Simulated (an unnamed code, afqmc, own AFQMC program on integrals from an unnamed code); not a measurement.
# The cost of calculations on CH3Ge

CH3Ge has 5 atoms, and is taken here with a charge of +1 and with spin multiplicity 1. A run at the CCSDT(Q)/cc-pVDZ level (56 basis functions) took 5.5 s in the unnamed code, on 1 thread of an Arm Neoverse V2.

Neighbour distances: Ge–C 1.99 Å, C–H 1.09 to 1.10 Å. Single points, run with the unnamed code. Settings: cc-pVDZ (56 functions). Each one ran with 1 thread of an Arm Neoverse V2.

| Method | Energy (hartree) | Correlation energy (hartree) | HOMO–LUMO gap (eV) | Wall time | Notes |
| --- | --- | --- | --- | --- | --- |
| PBE | −2116.19019 | – | 2.65 | 0.66 s |  |
| r²SCAN | −2116.51685 | – | – | 1.9 s | also forces |
| HF | −2114.66349 | – | – | 1.1 s | unrestricted |
| B3LYP | −2116.61339 | – | – | 1.1 s |  |
| HSE06 | −2116.24773 | – | – | 1.2 s |  |
| PBE0 | −2116.24949 | – | 4.65 | 1.4 s | also forces |
| PBE-QIDH | −2115.84449 | – | – | 1.4 s | 15 frozen orbitals |
| MP2 | −2114.87826 | −0.21481 | – | 0.24 s | 10 frozen orbitals; density fitting |
| RPA@PBE | −2115.00488 | −0.36639 | – | 1.4 s | 15 frozen orbitals |
| CCSD | −2114.89478 | −0.23130 | – | 0.69 s | 15 frozen orbitals |
| BCCD(T) | −2114.90107 | −0.23759 | – | 0.81 s | 15 frozen orbitals |
| CCSDT(Q) | −2114.90211 | −0.23863 | – | 5.5 s | 15 frozen orbitals |

At the same numerical settings on the same kind of machine, PBE-QIDH took about 1.3 times as long as B3LYP, RPA@PBE about 1.3 times and CCSDT(Q) about 5.1 times. No ratio to B3LYP is drawn for MP2, CCSD or BCCD(T), because of different settings or a very short run.

The geometry is the same as above. Single point, computed with afqmc (an in-house AFQMC program). Settings: cc-pVDZ (56 functions); 10 correlated electrons; integrals made beforehand. AFQMC/HF (phaseless, with the HF trial state; statistical error 1.50 millihartree) result: energy −2114.90039 hartree.

The CCSDT(Q) run was launched with `dft run in.yaml --threads 1 --pin off --events-out ev --progress --plain --max-ram 2393MiB`.

Each time is the wall time of a single run on a shared host, where other jobs can slow it. The unnamed code was a development build of December 2026, and later builds may differ in speed. Unless noted, its times include a search for a lower state from other starts. Results belong to these settings; their convergence is not shown here.
